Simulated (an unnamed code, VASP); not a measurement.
# MgCd3O4: PBEsol and HSE06

The system is a periodic cell of composition MgCd3O4. A run at the HSE06 level (64 atoms, 1×1×1 k mesh) needed 6.1 min in the unnamed code, on 7 threads of an Arm Neoverse V2.

Cell: 64 atoms, space group P1, edges of 9.186 Å, angles of 90°, 12.11 Å³ per atom. Single point with forces, populations and analysis of states, run with the unnamed code. Settings: plane waves to 420 eV with PAW; a 1×1×1 k mesh; no spin polarisation. HSE06 took 6.1 min on 7 threads of an Arm Neoverse V2. Result: gap 1.35 eV, largest force 0.135 eV/Å.

The cell is the same as above. Single point with forces and stress, computed with VASP 6.6.1. Settings: plane waves to 520 eV with PAW (Cd, Mg, O); a 1×1×1 shifted k mesh; no spin polarisation; PBEsol. Result: gap 3.04 eV, pressure 1.3 GPa, largest force 0.087 eV/Å.

The HSE06 run was launched with `dft run in.yaml --threads 7 --pin off --max-ram 26600MiB --runs-dir r --events-out ev --progress --plain`.

Each time is the wall time of a single run on a host shared with other jobs, which makes it rough. The unnamed code was a development build of December 2026, and later builds may differ in speed. Gaps are read on the k mesh, which can miss the band edges. Results belong to these settings; their convergence is not shown here.
